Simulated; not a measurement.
# What PBE and PBE0 cost for C20H12ClCrN4

C20H12ClCrN4 has 38 atoms, and is taken here with a charge of +1 and with spin multiplicity 3, which need not be its ground state. A run at the PBE0-D4/def2-TZVP level (898 basis functions) needed 38 s, on one NVIDIA H100 GPU and 2 threads of an AMD EPYC 7R13 (Zen 3). Every run below took under a minute.

Neighbour distances include: Cr–Cl 2.20 Å, Cr–N 2.04 Å, C–N 1.38 Å, C–C 1.37 to 1.45 Å. Single points, run with an electronic-structure code. Settings: def2-TZVP (898 functions); unrestricted; no search from other starts; density fitting. Each one ran with one NVIDIA H100 GPU and 2 threads of an AMD EPYC 7R13 (Zen 3).
- PBE-D4 (started from an earlier run): 43 s; energy −2491.80241 hartree
- r²SCAN-D4 (started from an earlier run): 45 s; energy −2492.78636 hartree
- PBE0-D4: 38 s; energy −2491.86825 hartree

No ratio to PBE-D4 is drawn for r²SCAN-D4 or PBE0-D4, because of different settings or a start from an earlier run. ⟨S²⟩ of the unrestricted determinant reaches 3.11, against 2.00 for a pure spin state.

The PBE0-D4 run was launched with `dft run in.yaml --threads 2 --pin off --events-out ev --progress --plain --max-ram 32768MiB --backend cuda --devices 0, --max-vram 18GiB`.

Times are wall-clock times, each measured once on a shared host, where other jobs can slow it. Other jobs may have used the GPU too. The program was a development build of December 2026, and later builds may differ in speed. Results belong to these settings; their convergence is not shown here.
